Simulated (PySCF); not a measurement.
# C5H7NOSi at 3 levels of theory: results, times and hardware

C5H7NOSi (SMILES [SiH3]Oc1ccncc1) has 15 atoms, and is taken here as neutral and with spin multiplicity 1. An NMR calculation at the PBE0/pcSseg-1 level (178 basis functions) needed 31 s in PySCF, on 1 thread of an Arm Neoverse V1. Every run below took under five minutes.

Neighbour distances include: Si–O 1.63 Å, C–O 1.34 Å, C–N 1.32 Å, C–C 1.38 to 1.39 Å. NMR calculations with field gradients, computed with PySCF 2.14.0 (with in-house routines). Settings: density fitting. Each one ran with 1 thread of an Arm Neoverse V1.
- PW91 (aug-cc-pVDZ, 251 functions; also a triplet excitation): 66 s; mean C shielding 58.8 ppm, mean H shielding 24.85 ppm, HOMO–LUMO gap 4.34 eV
- LC-ωPBE (pcSseg-1, 178 functions): 46 s; mean C shielding 41.9 ppm, mean H shielding 25.07 ppm, HOMO–LUMO gap 11.70 eV
- PBE0 (pcSseg-1, 178 functions; also fields on a grid): 31 s; mean C shielding 43.4 ppm, mean H shielding 25.03 ppm, HOMO–LUMO gap 6.89 eV

No ratio to PW91/aug-cc-pVDZ is drawn for LC-ωPBE/pcSseg-1 or PBE0/pcSseg-1, since the runs differ in settings.

Times are wall-clock times, each measured once on a host shared with other jobs, which makes it rough. The results hold for the settings shown, and need not be converged.
